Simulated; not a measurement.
# Timings for AlH4SO: PBE, CCSD(T) and more

AlH4SO (SMILES [OH2+][S][AlH2]) has 7 atoms, and is taken here with a charge of +1 and with spin multiplicity 1. A run at the CCSD(T)/def2-TZVPP level (171 basis functions) finished in 32 s, on 2 threads of an Arm Neoverse V1. Every run below took under a minute.

Neighbour distances: Al–S 2.27 Å, S–O 1.81 Å, Al–H 1.56 to 1.57 Å, O–H 0.97 Å. Single points, computed with an electronic-structure code. Settings: def2-TZVPP (171 functions). Each one ran with 2 threads of an Arm Neoverse V1.
- PBE-D4: 2.4 s; energy −717.60320 hartree
- r²SCAN-D4: 4.2 s; energy −717.89511 hartree
- B3LYP-D4: 4.4 s; energy −718.04252 hartree
- PBE0-D4: 3.9 s; energy −717.65664 hartree, HOMO–LUMO gap 5.33 eV
- ωB97M-V: 11 s; energy −717.92374 hartree
- CCSD(T) (11 frozen orbitals): 32 s; energy −716.95317 hartree, correlation energy −0.54449 hartree

At the same numerical settings on the same kind of machine, r²SCAN-D4 took about 1.7 times as long as PBE-D4, ωB97M-V about 4.4 times and CCSD(T) about 13 times.

The CCSD(T) run was launched with `dft run in.yaml --threads 2 --pin off --events-out ev --progress --plain --max-ram 4352MiB`.

Each time is the wall time of a single run on a shared host, where other jobs can slow it. The times of the program are those of a development build of December 2026. Unless noted, its times include a search for a lower state from other starts. The results hold for the settings shown, and need not be converged.
